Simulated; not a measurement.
# What revPBE and B3LYP cost for C2H7FOSi2

C2H7FOSi2 (SMILES OC1([SiH3])C[SiH]1F) has 13 atoms, and is taken here as neutral and with spin multiplicity 1. A geometry optimisation at the B3LYP/def2-SVP level (127 basis functions) finished in 21 s, on 2 threads of an AMD EPYC 9R45 (Zen 5). Every run below took under five minutes.

Neighbour distances at the start include: Si–F 1.62 Å, Si–C 1.78 to 2.28 Å, C–O 1.45 Å, C–C 1.50 Å. Geometry optimisations, computed with an electronic-structure code.
- revPBE-D4 (STO-3G, 45 functions): 61 s on 1 thread of an Arm Neoverse V2; energy −824.12800 hartree, dipole 0.64 D
- B3LYP (def2-SVP, 127 functions): 21 s on 2 threads of an AMD EPYC 9R45 (Zen 5); energy −834.12919 hartree, dipole 1.83 D
- PBE0 (STO-3G, 45 functions; no search from other starts): 22 s on 1 thread of an Intel Xeon 6975P-C (Granite Rapids); energy −823.81079 hartree, dipole 0.73 D

No ratio to revPBE-D4/STO-3G is drawn for B3LYP/def2-SVP or PBE0/STO-3G, since the runs differ in hardware and settings.

The B3LYP/def2-SVP run was launched with `dft run input.yaml --threads 2 --pin off --max-ram 3072MiB --backend cpu --events-out ev --progress --plain --runs-dir out`.

Each time is the wall time of a single run on a shared host, where other jobs can slow it. The times of the program are those of a development build of December 2026. Unless noted, its times include a search for a lower state from other starts. Results belong to these settings; their convergence is not shown here.
